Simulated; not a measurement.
# C3H2F4: results and run times by method

C3H2F4 (SMILES FC1(F)CC1(F)F) has 9 atoms, and is taken here as neutral and with spin multiplicity 1. A run at the CCSD(T)/def2-TZVPP level (245 basis functions) took 5.4 min, on 4 threads of an Arm Neoverse V1.

Neighbour distances: C–F 1.33 Å, C–C 1.48 to 1.50 Å, C–H 1.08 Å. Single points, computed with an electronic-structure code. Hardware for each run: 4 threads of an Arm Neoverse V1.

| Method | Basis | Energy (hartree) | Correlation energy (hartree) | HOMO–LUMO gap (eV) | Dipole (D) | Wall time | Notes |
| --- | --- | --- | --- | --- | --- | --- | --- |
| BLYP-D4 | def2-TZVPP (245 functions) | −514.99551 | – | 6.86 | – | 1.9 s |  |
| revPBE-D4 | def2-TZVPP (245 functions) | −514.91163 | – | 6.77 | – | 1.9 s |  |
| B97M-V | def2-TZVPP (245 functions) | −514.91879 | – | 7.65 | – | 8.5 s |  |
| r²SCAN-D4 | def2-TZVPP (245 functions) | −514.83381 | – | 7.49 | 2.00 | 4.9 s | also forces |
| CAM-B3LYP-D4 | def2-TZVPP (245 functions) | −514.91717 | – | 12.22 | – | 3.2 s |  |
| HSE06-D4 | def2-TZVPP (245 functions) | −514.53101 | – | 8.75 | – | 3.0 s |  |
| PBE0-D4 | def2-TZVPP (245 functions) | −514.55332 | – | 9.54 | – | 2.8 s |  |
| PBE-QIDH | def2-TZVPP (245 functions) | −514.47798 | – | – | – | 6.0 s | 7 frozen orbitals |
| MP2 | def2-QZVPP (459 functions) | −514.29201 | −1.58904 | – | – | 26 s | 7 frozen orbitals |
| RPA@PBE | def2-TZVPP (245 functions) | −514.80722 | −2.21085 | – | – | 6.0 s | 7 frozen orbitals |
| CCSD(T) | def2-TZVPP (245 functions) | −514.20887 | −1.52782 | – | – | 5.4 min | 7 frozen orbitals |

At the same numerical settings on the same kind of machine, PBE-QIDH/def2-TZVPP took about 3.2 times as long as BLYP-D4/def2-TZVPP, RPA@PBE/def2-TZVPP about 3.2 times and CCSD(T)/def2-TZVPP about 180 times. No ratio to BLYP-D4/def2-TZVPP is drawn for r²SCAN-D4/def2-TZVPP or MP2/def2-QZVPP, since the runs differ in settings.

The CCSD(T)/def2-TZVPP run was launched with `dft run in.yaml --threads 4 --pin off --events-out ev --progress --plain --max-ram 10444MiB`.

Each time is the wall time of a single run on a host shared with other jobs, which makes it rough. The times of the program are those of a development build of December 2026. Unless noted, its times include a search for a lower state from other starts. Results belong to these settings; their convergence is not shown here.
